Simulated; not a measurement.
# How long does B3LYP take for ZrN2H5ClF2?

ZrN2H5ClF2 has 11 atoms, and is taken here as neutral and with spin multiplicity 1. A geometry optimisation at the B3LYP-D4/def2-SVP level (130 basis functions) took 2.5 min, on 4 threads of an Intel Xeon Platinum 8259CL (Cascade Lake). Every run below took under five minutes.

Neighbour distances at the start: Zr–Cl 2.38 Å, Zr–F 1.90 to 1.95 Å, Zr–N 2.01 Å, N–H 1.02 to 1.04 Å. No bond of normal length joins ZrNH2ClF2 and NH3, which come within 2.12 Å. Geometry optimisation, computed with an electronic-structure code. Settings: def2-SVP (130 functions); core potential. B3LYP-D4 took 2.5 min on 4 threads of an Intel Xeon Platinum 8259CL (Cascade Lake). Result: energy −819.44117 hartree, dipole 6.31 D.

Neighbour distances at the start: Zr–Cl 2.49 Å, Zr–F 1.91 Å, Zr–N 2.01 Å, N–H 1.00 to 1.03 Å. No bond of normal length joins ZrNH2ClF2 and NH3, which come within 2.58 Å. Geometry optimisation, computed with an electronic-structure code. Settings: def2-SVP (130 functions); core potential. HF took 35 s on 2 threads of an Intel Xeon Platinum 8488C (Sapphire Rapids). Result: energy −816.65630 hartree, dipole 3.18 D.

The B3LYP-D4 run was launched with `dft run input.yaml --threads 4 --pin off --max-ram 5120MiB --backend cpu --events-out ev --progress --plain --runs-dir out`.

Each time is the wall time of a single run on a shared host, where other jobs can slow it. The program was a development build of December 2026, and later builds may differ in speed. Unless noted, its times include a search for a lower state from other starts. Results belong to these settings; their convergence is not shown here.
